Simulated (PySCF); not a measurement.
The cost of calculations on C2H12Ge2OSi

C2H12Ge2OSi (SMILES [CH3][GeH]([CH2][SiH3])[O][GeH3]) has 18 atoms, and is taken here as neutral and with spin multiplicity 1. An NMR calculation at the PBE0/pcSseg-1 level (217 basis functions) took 83 s in PySCF, on 1 thread of an Arm Neoverse N1. Every run below took under five minutes.

Neighbour distances include: Ge–O 1.77 to 1.78 Å, Ge–C 1.95 to 1.96 Å, Si–C 1.88 Å, Ge–H 1.54 Å. NMR calculations, run with PySCF 2.14.0 (with in-house routines). Settings: pcSseg-1 (217 functions); density fitting. Hardware for each run: 1 thread of an Arm Neoverse N1.

Method     Mean C shielding (ppm)  Mean H shielding (ppm)  HOMO–LUMO gap (eV)  Wall time  Notes
CAM-B3LYP  186.3                   28.53                   10.46               1.7 min
PBE0       188.3                   28.41                   8.10                83 s       also field gradients

No cost ratio is given, since the runs differ in settings.

Each time is the wall time of a single run on a shared host, where other jobs can slow it. The results hold for the settings shown, and need not be converged.
